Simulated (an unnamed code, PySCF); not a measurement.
How long does PBE0 take for C5H10AlF?

C5H10AlF (SMILES C=[C](CCC)[AlH][F]) has 17 atoms, and is taken here as neutral and with spin multiplicity 1. An NMR calculation at the PBE0/pcSseg-1 level (176 basis functions) finished in 50 s in PySCF, on 1 thread of an AMD EPYC.

Neighbour distances include: Al–F 1.65 Å, Al–C 1.98 Å, C–C 1.33 to 1.53 Å, Al–H 1.53 Å. Single points, run with the unnamed code. Each one ran with 4 threads of an Arm Neoverse V1.

Method     Basis                     Energy (hartree)  Notes
r²SCAN-D4  def2-SVP (152 functions)  −538.37956        no search from other starts
HF         STO-3G (49 functions)     −529.92389

Another geometry was used too. Neighbour distances include: Al–F 1.65 Å, Al–C 1.99 Å, C–C 1.33 to 1.53 Å, Al–H 1.53 Å. NMR calculation with field gradients, computed with PySCF 2.14.0 (with in-house routines). Settings: pcSseg-1 (176 functions); density fitting. PBE0 took 50 s on 1 thread of an AMD EPYC. Result: mean C shielding 106.8 ppm, mean H shielding 28.87 ppm, HOMO–LUMO gap 6.45 eV.

The r²SCAN-D4/def2-SVP run was launched with:
    dft run input.yaml --threads 4 --pin off --max-ram 7830MiB --events-out events.jsonl --progress --plain --runs-dir runs

Each time is the wall time of a single run on a host shared with other jobs, which makes it rough. The results hold for the settings shown, and need not be converged.
